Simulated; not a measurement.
# Timings for AlSi2H4O: HF and r²SCAN

AlSi2H4O has 8 atoms, and is taken here as neutral and with spin multiplicity 2. A run at the r²SCAN-D4/def2-SVP level (88 basis functions) needed 3.6 s, on 2 threads of an Intel Xeon Platinum 8259CL (Cascade Lake).

Neighbour distances include: Si–Si 2.40 Å, Al–Si 2.43 to 2.72 Å, Si–O 1.68 Å, Al–O 1.69 Å. Single points, run with an electronic-structure code. Settings: unrestricted. Each one ran with 2 threads of an Intel Xeon Platinum 8259CL (Cascade Lake).

| Method | Basis | Energy (hartree) | Wall time | Notes |
| --- | --- | --- | --- | --- |
| r²SCAN-D4 | def2-SVP (88 functions) | −898.62157 | 3.6 s | no search from other starts |
| HF | STO-3G (36 functions) | −886.37130 | 0.36 s |  |

No ratio is drawn from the two times, since the runs differ in settings.

The r²SCAN-D4/def2-SVP run was launched with `dft run input.yaml --threads 2 --pin off --max-ram 4350MiB --events-out events.jsonl --progress --plain --runs-dir runs`.

Times are wall-clock times, each measured once on a shared host, where other jobs can slow it. The times of the program are those of a development build of December 2026. Unless noted, its times include a search for a lower state from other starts. Results belong to these settings; their convergence is not shown here.
